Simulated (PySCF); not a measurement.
# How long does PBE0 take for C11H12O?

C11H12O (SMILES CCC(=O)C=Cc1ccccc1) has 24 atoms, and is taken here as neutral and with spin multiplicity 1. An NMR calculation at the PBE0/pcSseg-1 level (264 basis functions) finished in 61 s in PySCF, on 2 threads of an Intel Xeon Platinum 8259CL (Cascade Lake). Every run below took under five minutes.

Neighbour distances: C–O 1.21 Å, C–C 1.35 to 1.51 Å, C–H 1.09 to 1.11 Å. NMR calculations, computed with PySCF 2.14.0 (with in-house routines). Settings: pcSseg-1 (264 functions); density fitting. Each run used 2 threads of an Intel Xeon Platinum 8259CL (Cascade Lake).
- PBE0 (also field gradients and a triplet excitation): 61 s; mean C shielding 62.7 ppm, mean H shielding 26.18 ppm, HOMO–LUMO gap 4.84 eV
- ωB97X-D: 68 s; mean C shielding 61.9 ppm, mean H shielding 26.28 ppm, HOMO–LUMO gap 8.19 eV

No cost ratio is given, since the runs differ in settings.

Times are wall-clock times, each measured once on a shared host, where other jobs can slow it. Results belong to these settings; their convergence is not shown here.
